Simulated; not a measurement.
# What PBE and CCSD(T) cost for C3H9BSi

C3H9BSi (SMILES C=CBC[SiH3]) has 14 atoms, and is taken here as neutral and with spin multiplicity 1. A run at the CCSD(T)/def2-TZVPP level (292 basis functions) finished in 3.7 min, on 4 threads of an Arm Neoverse V1. Every run below took under five minutes.

Neighbour distances include: Si–C 1.89 Å, C–C 1.34 Å, B–C 1.55 Å, Si–H 1.49 Å. Single points, computed with an electronic-structure code. Each run used 4 threads of an Arm Neoverse V1.

| Method | Basis | Energy (hartree) | Correlation energy (hartree) | HOMO–LUMO gap (eV) | Dipole (D) | Wall time | Notes |
| --- | --- | --- | --- | --- | --- | --- | --- |
| PBE-D4 | def2-TZVPP (292 functions) | −433.74697 | – | 4.25 | 1.12 | 3.1 s | also forces |
| r²SCAN-D4 | def2-TZVPP (292 functions) | −433.98885 | – | 4.68 | 1.13 | 6.0 s | also forces |
| B3LYP-D4 | def2-TZVPP (292 functions) | −434.16526 | – | 5.85 | 1.10 | 6.5 s | also forces |
| PBE0-D4 | def2-TZVPP (292 functions) | −433.80544 | – | 6.28 | – | 3.5 s |  |
| ωB97X-V | def2-TZVPP (292 functions) | −434.02448 | – | 10.74 | – | 9.5 s |  |
| B2PLYP | def2-TZVPP (292 functions) | −433.84540 | – | – | – | 7.0 s | 9 frozen orbitals |
| MP2 | def2-QZVPP (568 functions) | −433.29363 | −0.77355 | – | – | 38 s | 9 frozen orbitals |
| CCSD(T) | def2-TZVPP (292 functions) | −433.32608 | −0.82165 | – | – | 3.7 min | 9 frozen orbitals |

At the same numerical settings on the same kind of machine, r²SCAN-D4/def2-TZVPP took about 2.0 times as long as PBE-D4/def2-TZVPP, and B3LYP-D4/def2-TZVPP about 2.1 times. No ratio to PBE-D4/def2-TZVPP is drawn for the other higher levels, since the runs differ in settings.

The CCSD(T)/def2-TZVPP run was launched with `dft run in.yaml --threads 4 --pin off --events-out ev --progress --plain --max-ram 10444MiB`.

Each time is the wall time of a single run on a shared host, where other jobs can slow it. The program was a development build of December 2026, and later builds may differ in speed. Unless noted, its times include a search for a lower state from other starts. Results belong to these settings; their convergence is not shown here.
